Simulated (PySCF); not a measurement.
# C4H4F2: results and run times by method

C4H4F2 (SMILES FCC1=C(F)C1) has 10 atoms, and is taken here as neutral and with spin multiplicity 1. An NMR calculation at the B3LYP/pcSseg-2 level (272 basis functions) took 39 s in PySCF, on 1 thread of an Intel Xeon Platinum 8259CL (Cascade Lake). Every run below took under a minute.

Neighbour distances: C–F 1.30 to 1.37 Å, C–C 1.29 to 1.54 Å, C–H 1.10 to 1.11 Å. NMR calculations, run with PySCF 2.14.0 (with in-house routines). Settings: pcSseg-2 (272 functions); density fitting.

| Method | Mean C shielding (ppm) | Mean H shielding (ppm) | HOMO–LUMO gap (eV) | Wall time | Hardware |
| --- | --- | --- | --- | --- | --- |
| BLYP | 89.0 | 27.57 | 5.42 | 55 s | 1 thread, Intel Xeon Platinum 8259CL (Cascade Lake) |
| PBE | 93.8 | 27.41 | 5.42 | 55 s | 1 thread, Intel Xeon Platinum 8259CL (Cascade Lake) |
| B3LYP | 94.1 | 27.70 | 7.16 | 39 s | 1 thread, Intel Xeon Platinum 8259CL (Cascade Lake) |
| PBE0 | 99.8 | 27.61 | 7.66 | 31 s | 1 thread, Arm Neoverse V1 |

With matching settings and hardware, B3LYP took about 0.70 times as long as PBE. A ratio under one can come from fewer iterations or a quieter host. No ratio to PBE is drawn for PBE0, since the runs differ in hardware.

Times are wall-clock times, each measured once on a shared host, where other jobs can slow it. Results belong to these settings; their convergence is not shown here.
